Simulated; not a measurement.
# C2H3N at 6 levels of theory: results, times and hardware

C2H3N has 6 atoms, and is taken here as neutral and with spin multiplicity 1. A run at the CCSD(T)/def2-TZVPP level (135 basis functions) finished in 3.2 s, on 2 threads of an Arm Neoverse V2.

Neighbour distances: C–N 1.44 to 1.69 Å, C–C 1.30 Å, N–H 1.01 Å, C–H 1.08 Å. Single points, run with an electronic-structure code. Settings: def2-TZVPP (135 functions). Each run used 2 threads of an Arm Neoverse V2.

| Method | Energy (hartree) | Correlation energy (hartree) | HOMO–LUMO gap (eV) | Wall time | Notes |
| --- | --- | --- | --- | --- | --- |
| PBE-D4 | −132.50180 | – | – | 0.75 s |  |
| r²SCAN-D4 | −132.58461 | – | – | 1.4 s |  |
| B3LYP-D4 | −132.67290 | – | – | 0.85 s |  |
| PBE0-D4 | −132.50672 | – | 7.56 | 0.85 s |  |
| ωB97M-V | −132.61499 | – | – | 2.9 s |  |
| CCSD(T) | −132.38637 | −0.55710 | – | 3.2 s | 3 frozen orbitals |

At the same numerical settings on the same kind of machine, ωB97M-V took about 2.0 times as long as r²SCAN-D4, and CCSD(T) about 2.2 times. No ratio to r²SCAN-D4 is drawn for B3LYP-D4 or PBE0-D4, because of a very short run.

The CCSD(T) run was launched with `dft run in.yaml --threads 2 --pin off --events-out ev --progress --plain --max-ram 4352MiB`.

Times are wall-clock times, each measured once on a shared host, where other jobs can slow it. The times of the program are those of a development build of December 2026. Unless noted, its times include a search for a lower state from other starts. The results hold for the settings shown, and need not be converged.
